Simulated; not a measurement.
# What PBE0 and CCSD(T) cost for CH4CaFN

CH4CaFN (SMILES C[NH][Ca][F]) has 8 atoms, and is taken here as neutral and with spin multiplicity 1. A run at the CCSD(T)/def2-TZVP level (153 basis functions) needed 42 s, on 2 threads of an Arm Neoverse V1. Every run below took under a minute.

Neighbour distances include: Ca–F 1.97 Å, Ca–N 2.15 Å, C–N 1.44 Å, N–H 1.02 Å. Single points, computed with an electronic-structure code. Each one ran with 2 threads of an Arm Neoverse V1.

| Method | Basis | Energy (hartree) | Correlation energy (hartree) | HOMO–LUMO gap (eV) | Dipole (D) | Wall time | Notes |
| --- | --- | --- | --- | --- | --- | --- | --- |
| PBE0 | def2-TZVPD (186 functions) | −872.47247 | – | 3.69 | 4.93 | 4.8 s | also forces |
| CCSD(T) | def2-TZVP (153 functions) | −871.90160 | −0.91145 | – | – | 42 s | 8 frozen orbitals |

No cost ratio is given, since the runs differ in settings.

The CCSD(T)/def2-TZVP run was launched with `dft run input.yaml --threads 2 --pin off --max-ram 4350MiB --events-out events.jsonl --progress --plain --runs-dir runs`.

Each time is the wall time of a single run on a shared host, where other jobs can slow it. The program was a development build of December 2026, and later builds may differ in speed. Unless noted, its times include a search for a lower state from other starts. The results hold for the settings shown, and need not be converged.
